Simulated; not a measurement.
# What PBE and r²SCAN cost for Be4Se3

The system is a crystal of composition Be4Se3. A run at the r²SCAN level (7 atoms, 10×10×4 k mesh) finished in 8.4 min, on 1 thread of an Intel Xeon Platinum 8259CL (Cascade Lake).

Cell: 7 atoms, space group C2, edges of 3.621, 3.621 and 9.748 Å, angles of 95.1°, 95.1° and 90.6°, 18.11 Å³ per atom. Single points with forces and stress, run with an electronic-structure code. Settings: no spin polarisation. Each one ran with 1 thread of an Intel Xeon Platinum 8259CL (Cascade Lake).

| Method | Basis | k mesh | Gap (eV) | Pressure (GPa) | Largest force (eV/Å) | Wall time | Notes |
| --- | --- | --- | --- | --- | --- | --- | --- |
| PBE | PAW, 420 eV | 4×4×2 | 0.62 | 0.2 | 0.026 | 5.1 s |  |
| r²SCAN | PAW, 500 eV | 10×10×4 | 0.96 | −0.5 | 0.042 | 8.4 min | also bands on a path, DOS, Bader charges, populations and fields on a grid |

No cost ratio is given, since the runs differ in settings.

The r²SCAN run was launched with `dft run input.yaml --threads 1 --pin off --max-ram 2560MiB --backend cpu --events-out ev --progress --plain --runs-dir out`.

Times are wall-clock times, each measured once on a shared host, where other jobs can slow it. The program was a development build of December 2026, and later builds may differ in speed. Gaps are read on the k mesh, which can miss the band edges. The results hold for the settings shown, and need not be converged.
